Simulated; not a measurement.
# Pt4 at 10 levels of theory: results, times and hardware

Pt4 has 4 atoms, and is taken here with a charge of −1 and with spin multiplicity 2. A run at the RPA@PBE/def2-TZVPD level (172 basis functions) needed 16 s, on 4 threads of an Arm Neoverse V2, building on an earlier run. Every run below took under five minutes.

Neighbour distances: Pt–Pt 2.53 to 2.56 Å. Single points, run with an electronic-structure code. Settings: def2-TZVPD (172 functions); unrestricted; no search from other starts; core potential; started from an earlier run. Each one ran with 4 threads of an Arm Neoverse V2.

| Method | Energy (hartree) | Correlation energy (hartree) | Wall time | Notes |
| --- | --- | --- | --- | --- |
| BLYP-D4 | −477.47177 | – | 11 s |  |
| PBE-D4 | −477.69673 | – | 8.5 s |  |
| B97M-V | −477.40101 | – | 31 s |  |
| r²SCAN-D4 | −477.69702 | – | 20 s |  |
| B3LYP-D4 | −477.64634 | – | 17 s | also forces |
| PBE0-D4 | −477.42799 | – | 29 s |  |
| ωB97X-V | −477.24424 | – | 95 s |  |
| B2PLYP | −476.71307 | – | 27 s | no frozen orbitals |
| MP2 | −475.44130 | −1.77443 | 22 s | no frozen orbitals |
| RPA@PBE | −475.90491 | −2.40657 | 16 s | no frozen orbitals |

No ratio to PBE-D4 is drawn for the higher levels, because of different settings or a start from an earlier run. ⟨S²⟩ of the unrestricted determinant reaches 2.80, against 0.75 for a pure spin state.

The RPA@PBE run was launched with `dft run in.yaml --threads 4 --pin off --events-out ev --progress --plain --max-ram 3916MiB`.

Times are wall-clock times, each measured once on a shared host, where other jobs can slow it. The times of the program are those of a development build of December 2026. Results belong to these settings; their convergence is not shown here.
